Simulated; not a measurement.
Timings for Al4Bi3As: PBE, HSE06 and more

The system is a crystal of composition Al4Bi3As. A run at the HSE06 level (8 atoms, 4×4×4 k mesh) took 86 s, on one NVIDIA H100 GPU and 2 threads of an AMD EPYC 7R13 (Zen 3). Every run below took under five minutes.

Cell: 8 atoms, space group I-42m, edges of 7.571 Å, angles of 131.7°, 131.7° and 70.6°, 29.59 Å³ per atom. Single points with forces, stress and bands on a path, computed with an electronic-structure code. Settings: no spin polarisation.

Method  Basis        k mesh  Gap (eV)  Pressure (GPa)  Largest force (eV/Å)  Wall time  Hardware                                            Notes
PBE     PAW, 420 eV  6×6×6   0.09      1.4             0.020                 27 s       2 threads, AMD EPYC 7R13 (Zen 3)                    also fields on a grid
r²SCAN  PAW, 500 eV  6×6×6   0.54      0.0             0.000                 28 s       2 threads, AMD EPYC 7R13 (Zen 3)                    also fields on a grid
HSE06   PAW, 420 eV  4×4×4   0.69      −0.3            0.049                 86 s       1 × NVIDIA H100 + 2 threads, AMD EPYC 7R13 (Zen 3)

No ratio to PBE is drawn for r²SCAN or HSE06, since the runs differ in hardware or settings.

Starting cell: 8 atoms, space group I-42m, edges of 7.647 Å, angles of 131.7°, 131.7° and 70.7°, 30.50 Å³ per atom. Relaxation of cell and atoms, computed with an electronic-structure code. Settings: plane waves to 500 eV with PAW; a 6×6×6 k mesh; no spin polarisation. r²SCAN took 1.7 min on 2 threads of an AMD EPYC 7R13 (Zen 3). Result: relaxed volume 29.59 Å³/atom, gap 0.54 eV.

The r²SCAN (relaxation) run was launched with:
    dft run input.yaml --threads 2 --pin off --max-ram 20275MiB --backend cpu --events-out ev --progress --plain --runs-dir out

Times are wall-clock times, each measured once on a host shared with other jobs, which makes it rough. Other jobs may have used the GPU too. The times of the program are those of a development build of December 2026. Gaps are read on the k mesh, which can miss the band edges. Results belong to these settings; their convergence is not shown here.
